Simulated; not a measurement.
# The cost of calculations on V2O6

V2O6 has 8 atoms, and is taken here with a charge of −1 and with spin multiplicity 2. A run at the RPA@PBE/def2-SVPD level (206 basis functions) needed 21 s, on 4 threads of an Arm Neoverse V2, building on an earlier run. Every run below took under five minutes.

Neighbour distances: V–V 2.59 Å, V–O 1.77 to 1.89 Å, O–O 1.44 to 1.45 Å. Single points, run with an electronic-structure code. Settings: unrestricted; started from an earlier run. Each one ran with 4 threads of an Arm Neoverse V2.
- PBE-D4 (def2-TZVPD, 336 functions; no search from other starts; also forces): 40 s; energy −2338.90427 hartree
- r²SCAN-D4 (def2-TZVPD, 336 functions; no search from other starts): 92 s; energy −2339.50008 hartree
- B3LYP-D4 (def2-TZVPD, 336 functions; no search from other starts): 70 s; energy −2339.76293 hartree
- PBE0-D4 (def2-SVP, 146 functions): 83 s; energy −2337.99239 hartree
- MP2 (def2-SVPD, 206 functions; 16 frozen orbitals; no search from other starts): 46 s; energy −2336.22257 hartree, correlation energy −1.86093 hartree
- RPA@PBE (def2-SVPD, 206 functions; 16 frozen orbitals; no search from other starts): 21 s; energy −2336.96398 hartree, correlation energy −2.91900 hartree

No ratio to PBE-D4/def2-TZVPD is drawn for the higher levels, since the runs differ in settings. The highest filled level lies above zero in at least one run, where the extra charge is then held only by the finite basis. ⟨S²⟩ of the unrestricted determinant reaches 1.81, against 0.75 for a pure spin state.

The RPA@PBE/def2-SVPD run was launched with `dft run in.yaml --threads 4 --pin off --events-out ev --progress --plain --max-ram 4787MiB`.

Each time is the wall time of a single run on a shared host, where other jobs can slow it. The program was a development build of December 2026, and later builds may differ in speed. Unless noted, its times include a search for a lower state from other starts. Results belong to these settings; their convergence is not shown here.
